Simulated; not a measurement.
# Timings for Nb2MoS6: PBE and r²SCAN

The system is a crystal of composition Nb2MoS6. A run at the r²SCAN level (9 atoms, 8×8×6 k mesh) took 6.1 min, on 4 threads of an Intel Xeon at 2.5 GHz (Skylake/Cascade Lake). Every run below took under ten minutes.

Cell: 9 atoms, space group C2, edges of 5.720, 5.720 and 7.092 Å, angles of 102.1°, 102.1° and 60°, 21.66 Å³ per atom. Single points with forces, stress, bands on a path, DOS, Bader charges, populations and fields on a grid, run with an electronic-structure code. Settings: an 8×8×6 k mesh; no spin polarisation. Hardware for each run: 4 threads of an Intel Xeon at 2.5 GHz (Skylake/Cascade Lake).
- PBE (plane waves to 420 eV with PAW): 4.1 min; no gap, pressure 0.0 GPa, largest force 0.003 eV/Å
- r²SCAN (plane waves to 500 eV with PAW): 6.1 min; no gap, pressure −0.9 GPa, largest force 0.148 eV/Å

No cost ratio is given, since the runs differ in settings.

The r²SCAN run was launched with `dft run input.yaml --threads 4 --pin off --max-ram 8192MiB --backend cpu --events-out ev --progress --plain --runs-dir out`.

Times are wall-clock times, each measured once on a shared host, where other jobs can slow it. The program was a development build of December 2026, and later builds may differ in speed. The results hold for the settings shown, and need not be converged.
